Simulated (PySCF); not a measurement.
# How long does B3LYP take for C2H5F3GeO3S?

C2H5F3GeO3S (SMILES O=S(=O)(C[O][GeH3])C(F)(F)F) has 15 atoms, and is taken here as neutral and with spin multiplicity 1. An NMR calculation at the B3LYP/pcSseg-1 level (226 basis functions) took 57 s in PySCF, on 1 thread of an Intel Xeon Platinum 8259CL (Cascade Lake). Every run below took under five minutes.

Neighbour distances include: Ge–O 1.82 Å, S–O 1.45 to 1.46 Å, C–S 1.82 to 1.87 Å, C–F 1.32 to 1.33 Å. NMR calculations, run with PySCF 2.14.0 (with in-house routines). Settings: pcSseg-1 (226 functions); density fitting. Each one ran with 1 thread of an Intel Xeon Platinum 8259CL (Cascade Lake).

| Method | Mean C shielding (ppm) | Mean H shielding (ppm) | HOMO–LUMO gap (eV) | Wall time | Notes |
| --- | --- | --- | --- | --- | --- |
| B3LYP | 70.6 | 26.36 | 7.59 | 57 s |  |
| PBE0 | 78.0 | 26.23 | 8.04 | 64 s | also field gradients |

No ratio is drawn from the two times, since the runs differ in settings.

Each time is the wall time of a single run on a shared host, where other jobs can slow it. The results hold for the settings shown, and need not be converged.
